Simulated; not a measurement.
# The cost of calculations on CH5CaSi

CH5CaSi has 8 atoms, and is taken here with a charge of −1 and with spin multiplicity 1. A run at the CCSD(T)/def2-SVPD level (111 basis functions) took 14 s, on 2 threads of an Intel Xeon at 2.5 GHz (Skylake/Cascade Lake). Every run below took under a minute.

Neighbour distances include: Ca–Si 3.04 Å, Ca–C 2.73 Å, Si–C 1.78 Å, Ca–H 2.10 to 2.53 Å. Single points, run with an electronic-structure code. Hardware for each run: 2 threads of an Intel Xeon at 2.5 GHz (Skylake/Cascade Lake).
- PBE0 (def2-TZVPD, 161 functions; also forces): 6.3 s; energy −1007.82156 hartree, HOMO–LUMO gap 4.01 eV
- MP2 (def2-TZVPPD, 206 functions; 11 frozen orbitals): 9.6 s; energy −1006.97457 hartree, correlation energy −0.54175 hartree
- CCSD(T) (def2-SVPD, 111 functions; 11 frozen orbitals): 14 s; energy −1006.69233 hartree, correlation energy −0.48786 hartree

No ratio to PBE0/def2-TZVPD is drawn for MP2/def2-TZVPPD or CCSD(T)/def2-SVPD, since the runs differ in settings.

The CCSD(T)/def2-SVPD run was launched with `dft run input.yaml --threads 2 --pin off --max-ram 4350MiB --events-out events.jsonl --progress --plain --runs-dir runs`.

Times are wall-clock times, each measured once on a host shared with other jobs, which makes it rough. The program was a development build of December 2026, and later builds may differ in speed. Unless noted, its times include a search for a lower state from other starts. Results belong to these settings; their convergence is not shown here.
